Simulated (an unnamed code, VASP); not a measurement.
# Timings for CdBr2: r²SCAN

The system is a crystal of composition CdBr2. A relaxation of cell and atoms at the r²SCAN+rVV10 level (6 atoms, 4×4×6 k mesh) needed 67 min in VASP, with 1 MPI rank on an Intel Xeon.

Starting cell: 6 atoms, space group Pnnm, edges of 6.298, 6.757 and 4.018 Å, angles of 90°, 28.50 Å³ per atom. Relaxation of cell and atoms, run with VASP 6.6.1. Settings: plane waves to 550 eV with PAW (Br, Cd); a 4×4×6 k mesh; no spin polarisation. r²SCAN+rVV10 took 67 min with 1 MPI rank on an Intel Xeon. Result: relaxed volume 28.83 Å³/atom, gap 2.48 eV.

The time of r²SCAN+rVV10 includes a first relaxation with PBE, which took 24 min.

Starting cell: 12 atoms, space group P1, edges of 6.353, 6.861 and 8.018 Å, angles of 89.8°, 90.7° and 88.9°, 29.12 Å³ per atom. Relaxation of cell and atoms, run with the unnamed code. Further output: fields on a grid. Settings: plane waves to 420 eV with PAW; a 4×4×2 k mesh; no spin polarisation; PBEsol. Result: relaxed volume 28.52 Å³/atom, gap 1.89 eV.

Each step of the r²SCAN+rVV10 run was launched with `mpirun -np 1 vasp_std > vasp.out`.

Each time is the wall time of a single run on a shared host, where other jobs can slow it. The unnamed code was a development build of December 2026. Gaps are read on the k mesh, which can miss the band edges. The results hold for the settings shown, and need not be converged.
